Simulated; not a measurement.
What HF and r²SCAN cost for AlGeH2Cl2

AlGeH2Cl2 (SMILES [AlH2][Ge]([Cl])[Cl]) has 6 atoms, and is taken here as neutral and with spin multiplicity 2. A run at the r²SCAN-D4/def2-SVP level (96 basis functions) needed 1.7 s, on 2 threads of an Intel Xeon Gold 6455B (Sapphire Rapids). Every run below took under ten seconds.

Neighbour distances: Ge–Cl 2.18 Å, Al–Ge 2.60 Å, Al–H 1.56 to 1.57 Å. Single points, run with an electronic-structure code. Settings: unrestricted. Hardware for each run: 2 threads of an Intel Xeon Gold 6455B (Sapphire Rapids).

Method     Basis                    Energy (hartree)  Wall time  Notes
r²SCAN-D4  def2-SVP (96 functions)  −3240.36377       1.7 s      no search from other starts
HF         STO-3G (47 functions)    −3201.17233       0.30 s

No cost ratio is given, since the runs differ in settings.

The r²SCAN-D4/def2-SVP run was launched with:
    dft run input.yaml --threads 2 --pin off --max-ram 4350MiB --events-out events.jsonl --progress --plain --runs-dir runs

Times are wall-clock times, each measured once on a shared host, where other jobs can slow it. The times of the program are those of a development build of December 2026. Unless noted, its times include a search for a lower state from other starts. Results belong to these settings; their convergence is not shown here.
